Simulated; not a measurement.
The cost of calculations on C4H6Si

C4H6Si (SMILES C=C1[SiH2]C1=C) has 11 atoms, and is taken here as neutral and with spin multiplicity 1. A run at the CCSD(T)/def2-TZVPP level (250 basis functions) finished in 1.7 min, on 4 threads of an AMD EPYC 7R43 (Zen 3).

Neighbour distances: Si–C 1.83 Å, C–C 1.33 to 1.46 Å, Si–H 1.48 Å, C–H 1.08 to 1.09 Å. Single points, computed with an electronic-structure code. Hardware for each run: 4 threads of an AMD EPYC 7R43 (Zen 3).

Method     Basis                       Energy (hartree)  Correlation energy (hartree)  HOMO–LUMO gap (eV)  Dipole (D)  Wall time  Notes
PBE-D4     def2-TZVPP (250 functions)  −445.13354        –                             3.32                0.21        2.9 s      also forces
r²SCAN-D4  def2-TZVPP (250 functions)  −445.36294        –                             3.59                0.18        6.0 s      also forces
B3LYP-D4   def2-TZVPP (250 functions)  −445.52639        –                             4.76                0.04        4.7 s      also forces
PBE0-D4    def2-TZVPP (250 functions)  −445.17360        –                             5.13                –           3.8 s
ωB97X-V    def2-TZVPP (250 functions)  −445.38569        –                             9.39                –           6.5 s
B2PLYP     def2-TZVPP (250 functions)  −445.21744        –                             –                   –           6.5 s      9 frozen orbitals
MP2        def2-QZVPP (478 functions)  −444.66683        −0.80262                      –                   –           26 s       9 frozen orbitals
CCSD(T)    def2-TZVPP (250 functions)  −444.68408        −0.83539                      –                   –           1.7 min    9 frozen orbitals

At the same numerical settings on the same kind of machine, r²SCAN-D4/def2-TZVPP took about 2.1 times as long as PBE-D4/def2-TZVPP, and B3LYP-D4/def2-TZVPP about 1.7 times. No ratio to PBE-D4/def2-TZVPP is drawn for the other higher levels, since the runs differ in settings.

The CCSD(T)/def2-TZVPP run was launched with:
    dft run in.yaml --threads 4 --pin off --events-out ev --progress --plain --max-ram 10444MiB

Times are wall-clock times, each measured once on a host shared with other jobs, which makes it rough. The program was a development build of December 2026, and later builds may differ in speed. Unless noted, its times include a search for a lower state from other starts. The results hold for the settings shown, and need not be converged.
